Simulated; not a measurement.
# Timings for C5H5FO: r²SCAN, CCSD(T) and more

C5H5FO (SMILES O=C1C=C(F)CC1) has 12 atoms, and is taken here as neutral and with spin multiplicity 1. A run at the CCSD(T)/def2-SVP level (123 basis functions) finished in 27 s, on 2 threads of an Intel Xeon at 2.7 GHz. Every run below took under a minute.

Neighbour distances: C–F 1.32 Å, C–O 1.21 Å, C–C 1.35 to 1.54 Å, C–H 1.09 to 1.10 Å. Single points, computed with an electronic-structure code. Hardware for each run: 2 threads of an Intel Xeon at 2.7 GHz.
- MP2 (def2-TZVPP, 287 functions; 7 frozen orbitals): 11 s; energy −367.95099 hartree, correlation energy −1.26619 hartree
- CCSD(T) (def2-SVP, 123 functions; 7 frozen orbitals): 27 s; energy −367.34605 hartree, correlation energy −1.09293 hartree

No cost ratio is given, since the runs differ in settings.

Another geometry was used too. Neighbour distances: C–F 1.33 Å, C–O 1.20 Å, C–C 1.33 to 1.53 Å, C–H 1.07 to 1.09 Å. Single point, computed with an electronic-structure code. Settings: def2-SVP (123 functions); no search from other starts. r²SCAN-D4 took 1.9 s on 2 threads of an Intel Xeon at 2.7 GHz. Result: energy −368.12293 hartree.

The CCSD(T)/def2-SVP run was launched with `dft run input.yaml --threads 2 --pin off --max-ram 4350MiB --events-out events.jsonl --progress --plain --runs-dir runs`.

Times are wall-clock times, each measured once on a host shared with other jobs, which makes it rough. The times of the program are those of a development build of December 2026. Unless noted, its times include a search for a lower state from other starts. Results belong to these settings; their convergence is not shown here.
